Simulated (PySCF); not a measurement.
What HF and TPSSh cost for C2BiO4

C2BiO4 has 7 atoms, and is taken here with a charge of +1 and with spin multiplicity 1. A run at the TPSSh level (110 basis functions) needed 8.4 s in PySCF, on 2 threads of an Arm Neoverse V1, building on an earlier run. Every run below took under ten seconds.

Neighbour distances: Bi–O 2.05 Å, C–O 1.18 to 1.38 Å, C–C 1.55 Å. Single points with forces, computed with PySCF 2.14.0. Settings: Bi def2-SVP with ECP60, O def2-SVP, C def2-SVP (110 functions); density fitting; started from an earlier run. Hardware for each run: 2 threads of an Arm Neoverse V1.

Method  Energy (hartree)  HOMO–LUMO gap (eV)  Wall time
HF      −588.13563        9.05                2.6 s
TPSSh   −591.09523        1.41                8.4 s

No ratio is drawn from the two times, because of a start from an earlier run.

The TPSSh run was launched with:
    OMP_NUM_THREADS=2 python run.py

Times are wall-clock times, each measured once on a shared host, where other jobs can slow it. Results belong to these settings; their convergence is not shown here.
